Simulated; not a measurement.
# CuNH4O at 2 levels of theory: results, times and hardware

CuNH4O has 7 atoms, and is taken here as neutral and with spin multiplicity 1. A run at the r²SCAN-D4/def2-SVP level (79 basis functions) took 0.70 s, on 2 threads of an AMD EPYC 9R45 (Zen 5).

Neighbour distances include: Cu–N 1.78 Å, N–O 1.40 Å, Cu–H 1.37 to 1.43 Å, O–H 0.97 Å. Single points, run with an electronic-structure code. Each one ran with 2 threads of an AMD EPYC 9R45 (Zen 5).
- r²SCAN-D4 (def2-SVP, 79 functions; no search from other starts): 0.70 s; energy −1772.34393 hartree, HOMO–LUMO gap 2.66 eV
- HF (STO-3G, 32 functions): 0.44 s; energy −1750.10956 hartree

No ratio is drawn from the two times, since the runs differ in settings.

The r²SCAN-D4/def2-SVP run was launched with `dft run input.yaml --threads 2 --pin off --max-ram 5220MiB --events-out events.jsonl --progress --plain --runs-dir runs`.

Each time is the wall time of a single run on a host shared with other jobs, which makes it rough. The times of the program are those of a development build of December 2026. Unless noted, its times include a search for a lower state from other starts. Results belong to these settings; their convergence is not shown here.
